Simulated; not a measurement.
# How long does r²SCAN take for VSi7O16?

The system is a supercell of composition VSi7O16 with a charge of +1 per cell. A run at the r²SCAN level (24 atoms, 3×3×3 k mesh) finished in 1.8 min, on 1 thread of an Arm Neoverse V2. Every run below took under five minutes.

Starting cell: 24 atoms, edges of 7.108, 7.108 and 7.372 Å, angles of 90°, 15.52 Å³ per atom. Relaxation of the atoms, run with an electronic-structure code. Further output: populations and fields on a grid. Settings: plane waves to 420 eV with PAW; a 2×2×2 shifted k mesh; spin-polarised. PBE took 16 s on 8 threads of an Arm Neoverse V2. Result: gap 3.02 eV.

Another structure of this composition: 24 atoms, edges of 8.562, 8.562 and 7.046 Å, angles of 65.7°, 65.7° and 48.6°, 14.40 Å³ per atom. Single point with forces, stress, populations and field gradients, run with an electronic-structure code. Settings: plane waves to 500 eV with PAW; a 3×3×3 k mesh; no spin polarisation. r²SCAN took 1.8 min on 1 thread of an Arm Neoverse V2. Result: gap 3.06 eV, largest force 0.357 eV/Å.

The r²SCAN run was launched with `dft run input.yaml --threads 1 --pin off --max-ram 3072MiB --backend cpu --events-out ev --progress --plain --runs-dir out`.

Each time is the wall time of a single run on a host shared with other jobs, which makes it rough. The times of the program are those of a development build of December 2026. Gaps lie between the cell's highest filled and lowest empty level on the k mesh. Some runs may not have reached the lowest state. Results belong to these settings; their convergence is not shown here.
